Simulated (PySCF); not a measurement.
# How long does B3LYP take for C3H6GeOSi?

C3H6GeOSi (SMILES O=C[SiH2]C#[C][GeH3]) has 12 atoms, and is taken here as neutral and with spin multiplicity 1. An NMR calculation at the B3LYP/pcSseg-1 level (163 basis functions) finished in 19 s in PySCF, on 1 thread of an Arm Neoverse V1.

Neighbour distances include: Ge–C 1.91 Å, Si–C 1.83 to 1.94 Å, C–O 1.20 Å, C–C 1.22 Å. NMR calculations, computed with PySCF 2.14.0 (with in-house routines). Settings: pcSseg-1 (163 functions); density fitting. Each run used 1 thread of an Arm Neoverse V1.
- BP86: 25 s; mean C shielding 25.6 ppm, mean H shielding 25.57 ppm, HOMO–LUMO gap 2.85 eV
- PBE: 25 s; mean C shielding 25.5 ppm, mean H shielding 25.52 ppm, HOMO–LUMO gap 2.82 eV
- B3LYP: 19 s; mean C shielding 23.2 ppm, mean H shielding 25.88 ppm, HOMO–LUMO gap 4.92 eV

With matching settings and hardware, B3LYP took about 0.77 times as long as PBE. A ratio under one can come from fewer iterations or a quieter host.

Times are wall-clock times, each measured once on a host shared with other jobs, which makes it rough. The results hold for the settings shown, and need not be converged.
